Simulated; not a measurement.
# Si3H2O at 2 levels of theory: results, times and hardware

Si3H2O (SMILES O=[SiH][SiH]=[Si]) has 6 atoms, and is taken here as neutral and with spin multiplicity 1. A run at the r²SCAN-D4/def2-SVP level (78 basis functions) finished in 1.7 s, on 1 thread of an Intel Xeon 6975P-C (Granite Rapids).

Neighbour distances: Si–Si 2.20 to 2.27 Å, Si–O 1.51 Å, Si–H 1.48 to 1.52 Å. Single points, run with an electronic-structure code. Each one ran with 1 thread of an Intel Xeon 6975P-C (Granite Rapids).

| Method | Basis | Energy (hartree) | HOMO–LUMO gap (eV) | Wall time | Notes |
| --- | --- | --- | --- | --- | --- |
| r²SCAN-D4 | def2-SVP (78 functions) | −944.34725 | 1.24 | 1.7 s | no search from other starts |
| HF | STO-3G (34 functions) | −931.58350 | – | 0.20 s |  |

No ratio is drawn from the two times, since the runs differ in settings.

The r²SCAN-D4/def2-SVP run was launched with `dft run input.yaml --threads 1 --pin off --max-ram 2610MiB --events-out events.jsonl --progress --plain --runs-dir runs`.

Times are wall-clock times, each measured once on a host shared with other jobs, which makes it rough. The times of the program are those of a development build of December 2026. Unless noted, its times include a search for a lower state from other starts. The results hold for the settings shown, and need not be converged.
